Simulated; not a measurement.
# The cost of calculations on LiSi2H4F

LiSi2H4F has 8 atoms, and is taken here as neutral and with spin multiplicity 1. A run at the r²SCAN-D4/def2-SVP level (79 basis functions) finished in 6.3 s, on 1 thread of an Intel Xeon at 2.5 GHz (Skylake/Cascade Lake). Every run below took under ten seconds.

Neighbour distances include: Si–Si 2.30 Å, Si–F 1.65 Å, Li–Si 2.55 to 2.82 Å, Si–H 1.46 to 1.49 Å. Single points, run with an electronic-structure code. Hardware for each run: 1 thread of an Intel Xeon at 2.5 GHz (Skylake/Cascade Lake).
- r²SCAN-D4 (def2-SVP, 79 functions; no search from other starts): 6.3 s; energy −688.29652 hartree
- HF (STO-3G, 32 functions): 0.75 s; energy −678.83912 hartree

No cost ratio is given, since the runs differ in settings.

The r²SCAN-D4/def2-SVP run was launched with `dft run input.yaml --threads 1 --pin off --max-ram 2610MiB --events-out events.jsonl --progress --plain --runs-dir runs`.

Times are wall-clock times, each measured once on a shared host, where other jobs can slow it. The program was a development build of December 2026, and later builds may differ in speed. Unless noted, its times include a search for a lower state from other starts. Results belong to these settings; their convergence is not shown here.
